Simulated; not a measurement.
# Timings for C2H7NSe: PBE, CCSD(T) and more

C2H7NSe (SMILES C[Se]CN) has 11 atoms, and is taken here as neutral and with spin multiplicity 1. A run at the CCSD(T)/def2-TZVPP level (239 basis functions) finished in 51 s, on 4 threads of an AMD EPYC 9R45 (Zen 5).

Neighbour distances: C–Se 1.94 to 1.98 Å, C–N 1.43 Å, N–H 1.01 Å, C–H 1.09 Å. Single points, run with an electronic-structure code. Hardware for each run: 4 threads of an AMD EPYC 9R45 (Zen 5).

| Method | Basis | Energy (hartree) | Correlation energy (hartree) | HOMO–LUMO gap (eV) | Dipole (D) | Wall time | Notes |
| --- | --- | --- | --- | --- | --- | --- | --- |
| PBE-D4 | def2-TZVPP (239 functions) | −2536.24619 | – | 4.43 | 1.51 | 1.0 s | also forces |
| r²SCAN-D4 | def2-TZVPP (239 functions) | −2536.68707 | – | 4.97 | 1.60 | 1.6 s | also forces |
| PBE0-D4 | def2-TZVPP (239 functions) | −2536.33882 | – | 6.47 | – | 1.1 s |  |
| ωB97M-V | def2-TZVPP (239 functions) | −2536.56932 | – | 10.41 | 1.46 | 3.8 s | also forces |
| ωB97X-V | def2-TZVPP (239 functions) | −2536.51661 | – | 10.82 | – | 2.7 s |  |
| B2PLYP | def2-TZVPP (239 functions) | −2536.27739 | – | – | – | 2.1 s | 12 frozen orbitals |
| MP2 | def2-QZVPP (470 functions) | −2535.38886 | −1.18923 | – | – | 10 s | 12 frozen orbitals |
| CCSD(T) | def2-TZVPP (239 functions) | −2535.06283 | −0.91723 | – | – | 51 s | 12 frozen orbitals |

With matching settings and hardware, r²SCAN-D4/def2-TZVPP took about 1.6 times as long as PBE-D4/def2-TZVPP, and ωB97M-V/def2-TZVPP about 3.8 times. No ratio to PBE-D4/def2-TZVPP is drawn for the other higher levels, since the runs differ in settings.

The CCSD(T)/def2-TZVPP run was launched with `dft run in.yaml --threads 4 --pin off --events-out ev --progress --plain --max-ram 10444MiB`.

Each time is the wall time of a single run on a shared host, where other jobs can slow it. The program was a development build of December 2026, and later builds may differ in speed. Unless noted, its times include a search for a lower state from other starts. The results hold for the settings shown, and need not be converged.
